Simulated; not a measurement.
# How long does r²SCAN take for GeSbH2O?

GeSbH2O (SMILES [OH][Sb]=[GeH]) has 5 atoms, and is taken here as neutral and with spin multiplicity 2. A run at the r²SCAN-D4/def2-SVP level (82 basis functions) needed 2.1 s, on 1 thread of an AMD EPYC 9R45 (Zen 5).

Neighbour distances: Ge–Sb 2.62 Å, Sb–O 2.00 Å, Ge–H 1.58 Å, O–H 0.95 Å. Single points, run with an electronic-structure code. Settings: unrestricted. Each one ran with 1 thread of an AMD EPYC 9R45 (Zen 5).
- r²SCAN-D4 (def2-SVP, 82 functions; no search from other starts; core potential): 2.1 s; energy −2393.37511 hartree
- HF (STO-3G, 52 functions): 3.6 s; energy −8378.05696 hartree

No ratio is drawn from the two times, since the runs differ in settings. ⟨S²⟩ of the unrestricted determinant reaches 0.96, against 0.75 for a pure spin state.

The r²SCAN-D4/def2-SVP run was launched with `dft run input.yaml --threads 1 --pin off --max-ram 2610MiB --events-out events.jsonl --progress --plain --runs-dir runs`.

Times are wall-clock times, each measured once on a host shared with other jobs, which makes it rough. The times of the program are those of a development build of December 2026. Unless noted, its times include a search for a lower state from other starts. The results hold for the settings shown, and need not be converged.
